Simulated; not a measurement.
# B3H5O7: results and run times by method

B3H5O7 has 15 atoms, and is taken here as neutral and with spin multiplicity 3, which need not be its ground state. A run at the PBE0-D4/def2-TZVP level (340 basis functions) took 60 s, on 4 threads of an AMD EPYC 7R43 (Zen 3). Every run below took under five minutes.

Neighbour distances: O–O 1.47 Å, B–O 1.35 to 1.40 Å, O–H 0.97 to 0.98 Å, B–H 1.21 Å. Single points, computed with an electronic-structure code. Settings: def2-TZVP (340 functions); unrestricted; no search from other starts. Each one ran with 4 threads of an AMD EPYC 7R43 (Zen 3).
- PBE-D4 (started from an earlier run): 8.0 s; energy −603.88562 hartree
- r²SCAN-D4 (started from an earlier run): 15 s; energy −604.24675 hartree
- PBE0-D4: 60 s; energy −603.87912 hartree

No ratio to PBE-D4 is drawn for r²SCAN-D4 or PBE0-D4, because of different settings or a start from an earlier run.

The PBE0-D4 run was launched with `dft run in.yaml --threads 4 --pin off --events-out ev --progress --plain --max-ram 4787MiB`.

Times are wall-clock times, each measured once on a shared host, where other jobs can slow it. The times of the program are those of a development build of December 2026. Results belong to these settings; their convergence is not shown here.
